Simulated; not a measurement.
# GaSi2NH8O2 at 2 levels of theory: results, times and hardware

GaSi2NH8O2 has 14 atoms, and is taken here as neutral and with spin multiplicity 1. A run at the r²SCAN-D4/def2-SVP level (150 basis functions) finished in 5.1 s, on 2 threads of an Arm Neoverse V1. Every run below took under ten seconds.

Neighbour distances include: Ga–Si 2.68 Å, Ga–O 1.90 to 2.18 Å, Ga–N 1.83 Å, Si–O 1.59 to 1.71 Å. Single points, run with an electronic-structure code. Hardware for each run: 2 threads of an Arm Neoverse V1.

| Method | Basis | Energy (hartree) | HOMO–LUMO gap (eV) | Wall time | Notes |
| --- | --- | --- | --- | --- | --- |
| r²SCAN-D4 | def2-SVP (150 functions) | −2713.25184 | 5.14 | 5.1 s | no search from other starts |
| HF | STO-3G (59 functions) | −2678.30830 | – | 0.56 s |  |

No ratio is drawn from the two times, since the runs differ in settings.

The r²SCAN-D4/def2-SVP run was launched with `dft run input.yaml --threads 2 --pin off --max-ram 6090MiB --events-out events.jsonl --progress --plain --runs-dir runs`.

Each time is the wall time of a single run on a shared host, where other jobs can slow it. The times of the program are those of a development build of December 2026. Unless noted, its times include a search for a lower state from other starts. Results belong to these settings; their convergence is not shown here.
